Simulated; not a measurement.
# What HF and r²SCAN cost for CH2GeZn

CH2GeZn has 5 atoms, and is taken here as neutral and with spin multiplicity 1. A run at the r²SCAN-D4/def2-SVP level (87 basis functions) finished in 2.5 s, on 1 thread of an Arm Neoverse V1.

Neighbour distances: Ge–C 1.80 Å, C–H 1.08 to 1.12 Å. No bond of normal length joins CH2Ge and Zn, which come within 2.08 Å. Single points, computed with an electronic-structure code. Each run used 1 thread of an Arm Neoverse V1.

| Method | Basis | Energy (hartree) | Wall time | Notes |
| --- | --- | --- | --- | --- |
| r²SCAN-D4 | def2-SVP (87 functions) | −3895.01678 | 2.5 s | no search from other starts |
| HF | STO-3G (43 functions) | −3847.36821 | 3.9 s |  |

No ratio is drawn from the two times, since the runs differ in settings.

The r²SCAN-D4/def2-SVP run was launched with `dft run input.yaml --threads 1 --pin off --max-ram 2610MiB --events-out events.jsonl --progress --plain --runs-dir runs`.

Times are wall-clock times, each measured once on a shared host, where other jobs can slow it. The times of the program are those of a development build of December 2026. Unless noted, its times include a search for a lower state from other starts. The results hold for the settings shown, and need not be converged.
